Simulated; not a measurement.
# The cost of calculations on Mo11InS24

The system is a supercell of composition Mo11InS24. A run at the r²SCAN level (36 atoms, 3×4×2 k mesh) finished in 10 min, on 4 threads of an Arm Neoverse V2.

Starting cell: 36 atoms, edges of 9.507, 6.338 and 12.324 Å, angles of 90°, 90° and 120°, 17.86 Å³ per atom. Relaxation of the atoms, computed with an electronic-structure code. Further output: populations, fields on a grid and field gradients. Settings: plane waves to 420 eV with PAW; a 3×4×2 k mesh; spin-polarised. PBE took 15 min on 4 threads of an Arm Neoverse V2. Result: gap 0.05 eV, net moment 0.99 μB.

Cell: 36 atoms, edges of 9.507, 6.338 and 12.324 Å, angles of 90°, 90° and 120°, 17.86 Å³ per atom. Its atoms' positions may differ from those above. Single point with forces, stress, populations, fields on a grid and field gradients, run with an electronic-structure code. Settings: plane waves to 500 eV with PAW; a 3×4×2 k mesh; spin-polarised. r²SCAN took 10 min on 4 threads of an Arm Neoverse V2. Result: gap 0.02 eV, pressure 3.7 GPa, largest force 0.358 eV/Å, net moment 1.00 μB.

The r²SCAN run was launched with `dft run input.yaml --threads 4 --pin off --max-ram 10240MiB --backend cpu --events-out ev --progress --plain --runs-dir out`.

Times are wall-clock times, each measured once on a shared host, where other jobs can slow it. The times of the program are those of a development build of December 2026. With spin, its times can include a search for a lower state. Gaps lie between the cell's highest filled and lowest empty level on the k mesh. Results belong to these settings; their convergence is not shown here.
